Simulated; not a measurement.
# La3GaN4: results and run times by method

The system is a crystal of composition La3GaN4. A run at the HSE06 level (8 atoms, 4×4×2 k mesh) finished in 43 s, on one NVIDIA H100 GPU and 2 threads of an AMD EPYC 7R13 (Zen 3). Every run below took under five minutes.

Cell: 8 atoms, space group Pm, edges of 5.743, 3.849 and 6.880 Å, angles of 90°, 89° and 90°, 19.01 Å³ per atom. Single points with forces, stress and bands on a path, computed with an electronic-structure code. Settings: no spin polarisation.
- PBE (plane waves to 420 eV with PAW; 4×6×4 mesh): 23 s on 2 threads of an AMD EPYC 7R13 (Zen 3); gap 0.61 eV, pressure 1.3 GPa, largest force 0.284 eV/Å
- r²SCAN (plane waves to 500 eV with PAW; 4×6×4 mesh; also fields on a grid): 26 s on 2 threads of an AMD EPYC 7R13 (Zen 3); gap 0.86 eV, pressure 0.0 GPa, largest force 0.004 eV/Å
- HSE06 (plane waves to 420 eV with PAW; 4×4×2 mesh): 43 s on one NVIDIA H100 GPU and 2 threads of an AMD EPYC 7R13 (Zen 3); gap 1.53 eV, pressure −0.7 GPa, largest force 0.174 eV/Å
- PBE0 (plane waves to 420 eV with PAW; 4×4×2 mesh): 51 s on one NVIDIA H100 GPU and 2 threads of an AMD EPYC 7R13 (Zen 3); gap 2.22 eV, pressure −0.7 GPa, largest force 0.161 eV/Å

No ratio to PBE is drawn for r²SCAN, HSE06 or PBE0, since the runs differ in hardware or settings.

Starting cell: 8 atoms, space group Pm, edges of 5.771, 3.888 and 6.884 Å, angles of 90°, 89.2° and 90°, 19.31 Å³ per atom. Relaxation of cell and atoms, computed with an electronic-structure code. Settings: plane waves to 500 eV with PAW; a 4×6×4 k mesh; no spin polarisation. r²SCAN took 2.4 min on 2 threads of an AMD EPYC 7R13 (Zen 3). Result: relaxed volume 19.01 Å³/atom, gap 0.86 eV.

The r²SCAN (relaxation) run was launched with `dft run input.yaml --threads 2 --pin off --max-ram 20275MiB --backend cpu --events-out ev --progress --plain --runs-dir out`.

Each time is the wall time of a single run on a shared host, where other jobs can slow it. Other jobs may have used the GPU too. The program was a development build of December 2026, and later builds may differ in speed. Gaps are read on the k mesh, which can miss the band edges. Results belong to these settings; their convergence is not shown here.
